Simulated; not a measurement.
# What PBEsol and r²SCAN cost for CsAu

The system is a crystal of composition CsAu. A relaxation of cell and atoms at the r²SCAN+rVV10 level (4 atoms, 6×6×6 k mesh) finished in 48 s, on 2 threads of an AMD EPYC 7R13 (Zen 3). Every run below took under five minutes.

Starting cell: 4 atoms, space group I4/mmm, edges of 7.886 Å, angles of 144°, 144° and 51.9°, 42.19 Å³ per atom. Relaxation of cell and atoms, run with an electronic-structure code. Settings: plane waves to 500 eV with PAW; a 6×6×6 k mesh; no spin polarisation. r²SCAN+rVV10 took 48 s on 2 threads of an AMD EPYC 7R13 (Zen 3). Result: relaxed volume 42.62 Å³/atom, gap 1.03 eV.

Starting cell: 16 atoms, space group P1, edges of 15.903, 7.852 and 15.996 Å, angles of 144.3°, 144° and 51.6°, 42.52 Å³ per atom. Relaxation of cell and atoms, run with an electronic-structure code. Settings: plane waves to 420 eV with PAW; a 4×4×4 k mesh; no spin polarisation. PBEsol took 3.3 min on one NVIDIA H100 GPU and 2 threads of an AMD EPYC 7R13 (Zen 3). Result: relaxed volume 37.80 Å³/atom, gap 0.02 eV.

The r²SCAN+rVV10 run was launched with `dft run input.yaml --threads 2 --pin off --max-ram 20275MiB --backend cpu --events-out ev --progress --plain --runs-dir out`.

Times are wall-clock times, each measured once on a host shared with other jobs, which makes it rough. Other jobs may have used the GPU too. The program was a development build of December 2026, and later builds may differ in speed. Gaps are read on the k mesh, which can miss the band edges. Results belong to these settings; their convergence is not shown here.
